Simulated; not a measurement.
# What PBE and CCSD(T) cost for W3N3

W3N3 has 6 atoms, and is taken here as neutral and with spin multiplicity 4, which need not be its ground state. A run at the CCSD(T)/def2-SVP level (138 basis functions) needed 7.3 min, on 4 threads of an Arm Neoverse V1, building on an earlier run. Every run below took under ten minutes.

Neighbour distances: W–W 2.56 to 2.69 Å, W–N 1.87 to 1.89 Å. Single points, run with an electronic-structure code. Settings: unrestricted; no search from other starts; core potential; started from an earlier run. Each one ran with 4 threads of an Arm Neoverse V1.

| Method | Basis | Energy (hartree) | Correlation energy (hartree) | Wall time | Notes |
| --- | --- | --- | --- | --- | --- |
| PBE-D4 | def2-TZVP (213 functions) | −365.56254 | – | 9.0 s |  |
| r²SCAN-D4 | def2-TZVP (213 functions) | −365.60626 | – | 54 s |  |
| CAM-B3LYP-D4 | def2-TZVP (213 functions) | −365.28428 | – | 42 s |  |
| PBE0-D4 | def2-TZVP (213 functions) | −365.34142 | – | 34 s |  |
| ωB97X-V | def2-TZVP (213 functions) | −365.32564 | – | 2.0 min |  |
| MP2 | def2-TZVP (213 functions) | −364.24002 | −1.78321 | 27 s | 3 frozen orbitals |
| CCSD(T) | def2-SVP (138 functions) | −363.68015 | −1.48269 | 7.3 min | 3 frozen orbitals |

No ratio to PBE-D4/def2-TZVP is drawn for the higher levels, because of different settings or a start from an earlier run. ⟨S²⟩ of the unrestricted determinant reaches 5.92, against 3.75 for a pure spin state. The T1 diagnostic reaches 0.072, so coupled cluster is less dependable here than usual.

The CCSD(T)/def2-SVP run was launched with `dft run in.yaml --threads 4 --pin off --events-out ev --progress --plain --max-ram 4787MiB`.

Each time is the wall time of a single run on a host shared with other jobs, which makes it rough. The program was a development build of December 2026, and later builds may differ in speed. The results hold for the settings shown, and need not be converged.
